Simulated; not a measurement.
# How long does CCSD(T) take for B2P3?

B2P3 has 5 atoms, and is taken here as neutral and with spin multiplicity 2. A run at the CCSD(T)/def2-TZVPP level (188 basis functions) needed 94 s, on 4 threads of an Arm Neoverse V1, building on an earlier run.

Neighbour distances: P–P 2.20 to 2.29 Å, B–P 1.84 to 2.21 Å, B–B 1.57 Å. Single points, run with an electronic-structure code. Settings: unrestricted; no search from other starts; started from an earlier run. Each one ran with 4 threads of an Arm Neoverse V1.
- PBE-D4 (def2-TZVP, 173 functions; also forces): 2.9 s; energy −1073.21699 hartree, dipole 1.14 D
- r²SCAN-D4 (def2-TZVP, 173 functions): 7.0 s; energy −1073.64335 hartree
- BHLYP-D4 (def2-TZVP, 173 functions): 4.5 s; energy −1073.69510 hartree
- PBE0-D4 (def2-TZVP, 173 functions): 4.8 s; energy −1073.29900 hartree
- ωB97M-V (def2-TZVP, 173 functions): 11 s; energy −1073.65744 hartree
- CCSD(T) (def2-TZVPP, 188 functions; 17 frozen orbitals): 94 s; energy −1072.22138 hartree, correlation energy −0.68612 hartree

No ratio to PBE-D4/def2-TZVP is drawn for the higher levels, since the runs differ in settings.

The CCSD(T)/def2-TZVPP run was launched with `dft run in.yaml --threads 4 --pin off --events-out ev --progress --plain --max-ram 4787MiB`.

Times are wall-clock times, each measured once on a host shared with other jobs, which makes it rough. The program was a development build of December 2026, and later builds may differ in speed. Results belong to these settings; their convergence is not shown here.
